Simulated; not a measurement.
# The cost of calculations on AlH2ClF2

AlH2ClF2 has 6 atoms, and is taken here as neutral and with spin multiplicity 1. A geometry optimisation at the PBE0-D4/def2-SVP level (74 basis functions) took 23 s, on 1 thread of an Arm Neoverse V2. Every run below took under a minute.

Neighbour distances at the start: Al–F 1.65 Å, Cl–H 1.34 Å, Al–H 1.56 Å. No bond of normal length joins AlHF2 and HCl, which come within 1.87 Å. Geometry optimisation, computed with an electronic-structure code. Settings: def2-SVP (74 functions). PBE0-D4 took 23 s on 1 thread of an Arm Neoverse V2. Result: energy −902.83067 hartree, dipole 4.08 D.

Neighbour distances at the start: Al–F 1.67 Å, Cl–H 1.34 Å, Al–H 1.57 Å. No bond of normal length joins AlHF2 and HCl, which come within 1.86 Å. Geometry optimisation, run with an electronic-structure code. Settings: def2-SVP (74 functions). PBE-D4 took 15 s on 2 threads of an Arm Neoverse V1. Result: energy −902.76617 hartree, dipole 3.93 D.

The PBE0-D4 run was launched with `dft run input.yaml --threads 1 --pin off --max-ram 2048MiB --backend cpu --events-out ev --progress --plain --runs-dir out`.

Times are wall-clock times, each measured once on a host shared with other jobs, which makes it rough. The times of the program are those of a development build of December 2026. Unless noted, its times include a search for a lower state from other starts. The results hold for the settings shown, and need not be converged.
